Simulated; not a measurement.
The cost of calculations on CH3AlBrF

CH3AlBrF has 7 atoms, and is taken here as neutral and with spin multiplicity 1. A run at the r²SCAN-D4/def2-SVP level (93 basis functions) needed 1.8 s, on 2 threads of an Intel Xeon Platinum 8259CL (Cascade Lake).

Neighbour distances include: Al–F 1.94 Å, Al–C 2.04 Å, C–F 1.51 Å, Br–H 1.40 Å. No bond of normal length joins CH2AlF and HBr, which come within 3.25 Å. Single points, computed with an electronic-structure code. Each one ran with 2 threads of an Intel Xeon Platinum 8259CL (Cascade Lake).

Method     Basis                    Energy (hartree)  HOMO–LUMO gap (eV)  Wall time  Notes
r²SCAN-D4  def2-SVP (93 functions)  −2955.67196       3.04                1.8 s      no search from other starts
HF         STO-3G (40 functions)    −2920.77517       –                   0.32 s

No cost ratio is given, since the runs differ in settings.

The r²SCAN-D4/def2-SVP run was launched with:
    dft run input.yaml --threads 2 --pin off --max-ram 4350MiB --events-out events.jsonl --progress --plain --runs-dir runs

Times are wall-clock times, each measured once on a host shared with other jobs, which makes it rough. The times of the program are those of a development build of December 2026. Unless noted, its times include a search for a lower state from other starts. Results belong to these settings; their convergence is not shown here.
